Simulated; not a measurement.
HfICl3 at 2 levels of theory: results, times and hardware

HfICl3 has 5 atoms, and is taken here as neutral and with spin multiplicity 3, which need not be its ground state. A run at the CCSD(T)/def2-SVP level (112 basis functions) finished in 80 s, on 2 threads of an Arm Neoverse V2. Every run below took under five minutes.

Neighbour distances: Hf–I 2.92 Å, Hf–Cl 2.33 to 2.50 Å, I–Cl 2.91 Å. Single points, run with an electronic-structure code. Settings: unrestricted; core potential. Hardware for each run: 2 threads of an Arm Neoverse V2.

Method   Basis                       Energy (hartree)  Correlation energy (hartree)  Wall time  Notes
MP2      def2-TZVPP (232 functions)  −1724.24789       −1.34290                      29 s       19 frozen orbitals
CCSD(T)  def2-SVP (112 functions)    −1723.17024       −0.75953                      80 s       19 frozen orbitals

No cost ratio is given, since the runs differ in settings.

The CCSD(T)/def2-SVP run was launched with:
    dft run input.yaml --threads 2 --pin off --max-ram 5220MiB --events-out events.jsonl --progress --plain --runs-dir runs

Times are wall-clock times, each measured once on a shared host, where other jobs can slow it. The program was a development build of December 2026, and later builds may differ in speed. Unless noted, its times include a search for a lower state from other starts. Results belong to these settings; their convergence is not shown here.
